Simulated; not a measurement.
# How long does HSE06 take for C33H18N2S6?

C33H18N2S6 has 59 atoms, and is taken here with a charge of +1 and with spin multiplicity 2. A run at the HSE06-D3(BJ)/cc-pVDZ level (688 basis functions) finished in 46 s, on one NVIDIA H100 GPU and 2 threads of an AMD EPYC 7R13 (Zen 3).

Neighbour distances: C–S 1.75 to 1.78 Å, C–N 1.18 to 1.45 Å, C–C 1.38 to 1.44 Å, C–H 1.10 to 1.12 Å. Single points, computed with an electronic-structure code. Settings: unrestricted; density fitting. Hardware for each run: one NVIDIA H100 GPU and 2 threads of an AMD EPYC 7R13 (Zen 3).

| Method | Basis | Energy (hartree) | Wall time | Notes |
| --- | --- | --- | --- | --- |
| PBE-D4 | def2-SVP (688 functions) | −3762.51592 | 7.5 s | no search from other starts; started from an earlier run |
| HSE06-D3(BJ) | cc-pVDZ (688 functions) | −3764.47550 | 46 s |  |
| PBE0-D4 | def2-SVP (688 functions) | −3762.75924 | 16 s | no search from other starts |

No ratio to PBE-D4/def2-SVP is drawn for HSE06-D3(BJ)/cc-pVDZ or PBE0-D4/def2-SVP, since the runs differ in settings.

The HSE06-D3(BJ)/cc-pVDZ run was launched with `dft run in.yaml --threads 2 --pin off --events-out ev --progress --plain --max-ram 22528MiB --backend cuda --devices 0, --max-vram 18GiB`.

Times are wall-clock times, each measured once on a shared host, where other jobs can slow it. Other jobs may have used the GPU too. The program was a development build of December 2026, and later builds may differ in speed. Unless noted, its times include a search for a lower state from other starts. The results hold for the settings shown, and need not be converged.
